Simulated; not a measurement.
# What HF and r²SCAN cost for CBrClFSi

CBrClFSi has 5 atoms, and is taken here with a charge of +1 and with spin multiplicity 1. A run at the r²SCAN-D4/def2-SVP level (96 basis functions) needed 2.3 s, on 1 thread of an Arm Neoverse V2.

Neighbour distances: Si–Br 2.15 Å, C–Cl 1.62 Å, C–F 1.34 Å. No bond of normal length joins CClF and SiBr, which come within 2.47 Å. Single points, run with an electronic-structure code. Hardware for each run: 1 thread of an Arm Neoverse V2.
- r²SCAN-D4 (def2-SVP, 96 functions; no search from other starts): 2.3 s; energy −3460.60552 hartree
- HF (STO-3G, 46 functions): 0.32 s; energy −3419.97786 hartree

No ratio is drawn from the two times, since the runs differ in settings.

The r²SCAN-D4/def2-SVP run was launched with `dft run input.yaml --threads 1 --pin off --max-ram 2610MiB --events-out events.jsonl --progress --plain --runs-dir runs`.

Times are wall-clock times, each measured once on a host shared with other jobs, which makes it rough. The times of the program are those of a development build of December 2026. Unless noted, its times include a search for a lower state from other starts. Results belong to these settings; their convergence is not shown here.
